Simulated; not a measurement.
# Timings for GeI2: PBE, HSE06 and more

The system is a slab of composition GeI2. A run at the HSE06 level (3 atoms, 6×6×1 k mesh) finished in 88 s, on one NVIDIA H100 GPU and 2 threads of an AMD EPYC 7R13 (Zen 3). Every run below took under five minutes.

Cell: 3 atoms, edges of 4.134, 4.134 and 30.518 Å, angles of 90°, 90° and 120°. Single points with forces, stress and bands on a path, run with an electronic-structure code. Settings: no spin polarisation.

| Method | Basis | k mesh | Gap (eV) | Largest force (eV/Å) | Wall time | Hardware | Notes |
| --- | --- | --- | --- | --- | --- | --- | --- |
| PBE | PAW, 420 eV | 12×12×1 | 2.08 | 0.056 | 14 s | 2 threads, AMD EPYC 7R13 (Zen 3) |  |
| r²SCAN | PAW, 500 eV | 12×12×1 | 2.23 | 0.001 | 26 s | 2 threads, AMD EPYC 7R13 (Zen 3) |  |
| HF | PAW, 420 eV | 6×6×1 | 7.63 | 0.470 | 1.8 min | 1 × NVIDIA H100 + 2 threads, AMD EPYC 7R13 (Zen 3) | also fields on a grid |
| HSE06 | PAW, 420 eV | 6×6×1 | 2.73 | 0.079 | 88 s | 1 × NVIDIA H100 + 2 threads, AMD EPYC 7R13 (Zen 3) |  |
| PBE0 | PAW, 420 eV | 6×6×1 | 3.40 | 0.075 | 66 s | 1 × NVIDIA H100 + 2 threads, AMD EPYC 7R13 (Zen 3) |  |

No ratio to PBE is drawn for r²SCAN, HSE06 or PBE0, since the runs differ in hardware or settings.

Another structure of this composition, at the start: 3 atoms, edges of 4.167, 4.167 and 30.518 Å, angles of 90°, 90° and 120°. Relaxations of the atoms and part of the cell, computed with an electronic-structure code. Settings: a 6×6×1 k mesh; no spin polarisation. Hardware for each run: one NVIDIA H100 GPU and 2 threads of an AMD EPYC 7R13 (Zen 3).

| Method | Basis | Gap (eV) | Wall time |
| --- | --- | --- | --- |
| LDA | PAW, 420 eV | 1.78 | 13 s |
| r²SCAN | PAW, 500 eV | 2.28 | 30 s |

No cost ratio is given, since the runs differ in settings.

Starting cell: 3 atoms, edges of 4.134, 4.134 and 30.518 Å, angles of 90°, 90° and 120°. Relaxation of the atoms and part of the cell, computed with an electronic-structure code. Further output: fields on a grid. Settings: plane waves to 420 eV with PAW; a 6×6×1 k mesh; no spin polarisation. HSE06 took 3.2 min on one NVIDIA H100 GPU and 2 threads of an AMD EPYC 7R13 (Zen 3). Result: gap 2.78 eV.

The r²SCAN (single point) run was launched with `dft run input.yaml --threads 2 --pin off --max-ram 29491MiB --backend cpu --events-out ev --progress --plain --runs-dir out`.

Each time is the wall time of a single run on a host shared with other jobs, which makes it rough. Other jobs may have used the GPU too. The times of the program are those of a development build of December 2026. Gaps lie between the cell's highest filled and lowest empty level on the k mesh. Results belong to these settings; their convergence is not shown here.
